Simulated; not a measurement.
# How long does PBE0 take for Sn2H?

Sn2H has 3 atoms, and is taken here with a charge of +1 and with spin multiplicity 3, which need not be its ground state. A run at the PBE0-D4/def2-TZVP level (106 basis functions) finished in 1.9 s, on 4 threads of an Arm Neoverse V1. Every run below took under ten seconds.

Neighbour distances: Sn–Sn 2.74 Å, Sn–H 1.97 Å. Single points, run with an electronic-structure code. Settings: def2-TZVP (106 functions); unrestricted; no search from other starts; core potential. Each one ran with 4 threads of an Arm Neoverse V1.
- PBE-D4 (started from an earlier run): 1.4 s; energy −428.94107 hartree
- r²SCAN-D4 (started from an earlier run): 3.6 s; energy −429.09778 hartree
- PBE0-D4: 1.9 s; energy −428.95077 hartree

No ratio to PBE-D4 is drawn for r²SCAN-D4 or PBE0-D4, because of different settings or a start from an earlier run.

The PBE0-D4 run was launched with `dft run in.yaml --threads 4 --pin off --events-out ev --progress --plain --max-ram 3916MiB`.

Times are wall-clock times, each measured once on a host shared with other jobs, which makes it rough. The program was a development build of December 2026, and later builds may differ in speed. The results hold for the settings shown, and need not be converged.
